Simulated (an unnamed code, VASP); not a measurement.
# Cu4In4P4I4 at 3 levels of theory: results, times and hardware

The system is an interface cell of composition Cu4In4P4I4. A run at the HSE06 level (16 atoms, 4×4×1 k mesh) finished in 3.3 min in the unnamed code, on 4 threads of an Intel Xeon Platinum 8124M (Skylake/Cascade Lake).

Cell: 16 atoms, edges of 4.214, 5.960 and 17.079 Å, angles of 90°. Single points, computed with the unnamed code. Settings: no spin polarisation. Hardware for each run: 4 threads of an Intel Xeon Platinum 8124M (Skylake/Cascade Lake).

| Method | Basis | k mesh | Gap (eV) | Largest force (eV/Å) | Wall time | Notes |
| --- | --- | --- | --- | --- | --- | --- |
| r²SCAN | PAW (an earlier set), 500 eV | 6×4×2 | 0.86 | 0.089 | 62 s | also forces |
| HSE06 | PAW (an earlier set), 420 eV | 4×4×1 | 1.54 | – | 3.3 min | also fields on a grid |

No cost ratio is given, since the runs differ in settings.

Another structure of this composition: 16 atoms, edges of 4.297, 6.078 and 16.898 Å, angles of 90°. Single points with forces and stress, computed with VASP 6.6.1. Settings: a 6×4×2 k mesh; no spin polarisation. Hardware for each run: 1 MPI rank on an AMD EPYC (Zen 5).

| Method | Basis | Gap (eV) | Largest force (eV/Å) |
| --- | --- | --- | --- |
| PBE | PAW (Cu, I, In_d, P), 520 eV | 0.29 | 0.023 |
| r²SCAN | PAW (Cu, I, In_d, P), 580 eV | 0.62 | 0.095 |

The HSE06 run was launched with `dft run input.yaml --threads 4 --pin off --max-ram 10240MiB --backend cpu --events-out ev --progress --plain --runs-dir out`.

Each time is the wall time of a single run on a shared host, where other jobs can slow it. The unnamed code was a development build of December 2026, and later builds may differ in speed. Gaps lie between the cell's highest filled and lowest empty level on the k mesh. Results belong to these settings; their convergence is not shown here.
